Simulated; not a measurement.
# The cost of calculations on C3H6OSi

C3H6OSi (SMILES CC#CO[SiH3]) has 11 atoms, and is taken here as neutral and with spin multiplicity 1. A run at the CCSD(T)/def2-TZVPP level (250 basis functions) needed 2.5 min, on 4 threads of an Arm Neoverse V1. Every run below took under five minutes.

Neighbour distances include: Si–O 1.68 Å, C–O 1.30 Å, C–C 1.20 to 1.45 Å, Si–H 1.48 Å. Single points, computed with an electronic-structure code. Each run used 4 threads of an Arm Neoverse V1.

| Method | Basis | Energy (hartree) | Correlation energy (hartree) | HOMO–LUMO gap (eV) | Dipole (D) | Wall time | Notes |
| --- | --- | --- | --- | --- | --- | --- | --- |
| LDA | def2-TZVPP (250 functions) | −479.87107 | – | 4.37 | – | 1.2 s |  |
| revPBE-D4 | def2-TZVPP (250 functions) | −482.57981 | – | 4.51 | – | 1.9 s |  |
| B97M-V | def2-TZVPP (250 functions) | −482.58235 | – | 4.89 | – | 9.5 s |  |
| r²SCAN-D4 | def2-TZVPP (250 functions) | −482.54062 | – | 5.10 | 1.09 | 4.7 s | also forces |
| HSE06-D4 | def2-TZVPP (250 functions) | −482.31493 | – | 5.81 | – | 3.0 s |  |
| PBE0-D4 | def2-TZVPP (250 functions) | −482.33238 | – | 6.59 | – | 2.7 s |  |
| r²SCAN0-D4 | def2-TZVPP (250 functions) | −482.51300 | – | 7.00 | – | 4.7 s |  |
| PBE-QIDH | def2-TZVPP (250 functions) | −482.21274 | – | – | – | 5.5 s | 9 frozen orbitals |
| MP2 | def2-QZVPP (478 functions) | −481.84461 | −0.88705 | – | – | 21 s | 9 frozen orbitals |
| RPA@PBE | def2-TZVPP (250 functions) | −482.24805 | −1.36685 | – | – | 4.9 s | 9 frozen orbitals |
| CCSD(T) | def2-TZVPP (250 functions) | −481.84211 | −0.90252 | – | – | 2.5 min | 9 frozen orbitals |

On like hardware and at like settings, PBE-QIDH/def2-TZVPP took about 4.4 times as long as LDA/def2-TZVPP, RPA@PBE/def2-TZVPP about 3.9 times and CCSD(T)/def2-TZVPP about 120 times. No ratio to LDA/def2-TZVPP is drawn for r²SCAN-D4/def2-TZVPP or MP2/def2-QZVPP, since the runs differ in settings.

Neighbour distances at the start include: Si–O 1.72 Å, C–O 1.31 Å, C–C 1.22 to 1.46 Å, Si–H 1.50 Å. Geometry optimisations, computed with an electronic-structure code.

| Method | Basis | Energy (hartree) | Dipole (D) | Wall time | Hardware |
| --- | --- | --- | --- | --- | --- |
| r²SCAN-D4 | def2-SVP (104 functions) | −482.21180 | 1.40 | 66 s | 1 thread, Arm Neoverse V2 |
| PBE0-D4 | def2-TZVP (197 functions) | −482.33097 | 1.13 | 24 s | 4 threads, Arm Neoverse V1 |

No cost ratio is given, since the runs differ in hardware and settings.

The CCSD(T)/def2-TZVPP run was launched with `dft run in.yaml --threads 4 --pin off --events-out ev --progress --plain --max-ram 10444MiB`.

Each time is the wall time of a single run on a host shared with other jobs, which makes it rough. The times of the program are those of a development build of December 2026. Unless noted, its times include a search for a lower state from other starts. Results belong to these settings; their convergence is not shown here.
